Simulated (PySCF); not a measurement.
The cost of calculations on C8H14O6

C8H14O6 (SMILES COCCOC(=O)OCCOC(C)=O) has 28 atoms, and is taken here as neutral and with spin multiplicity 1. An NMR calculation at the mPW1PW91/6-31G* level (224 basis functions) needed 50 s in PySCF, on 1 thread of an Arm Neoverse V2. Every run below took under five minutes.

Neighbour distances: C–O 1.20 to 1.42 Å, C–C 1.50 to 1.53 Å, C–H 1.09 to 1.10 Å. NMR calculations, run with PySCF 2.14.0 (with in-house routines). Settings: density fitting. Each one ran with 1 thread of an Arm Neoverse V2.

Method    Basis                    Mean C shielding (ppm)  Mean H shielding (ppm)  HOMO–LUMO gap (eV)  Wall time
OLYP      cc-pVDZ (266 functions)  113.1                   28.23                   5.23                93 s
mPW1PW91  6-31G* (224 functions)   114.9                   28.86                   7.95                50 s

No ratio is drawn from the two times, since the runs differ in settings.

Times are wall-clock times, each measured once on a shared host, where other jobs can slow it. The results hold for the settings shown, and need not be converged.
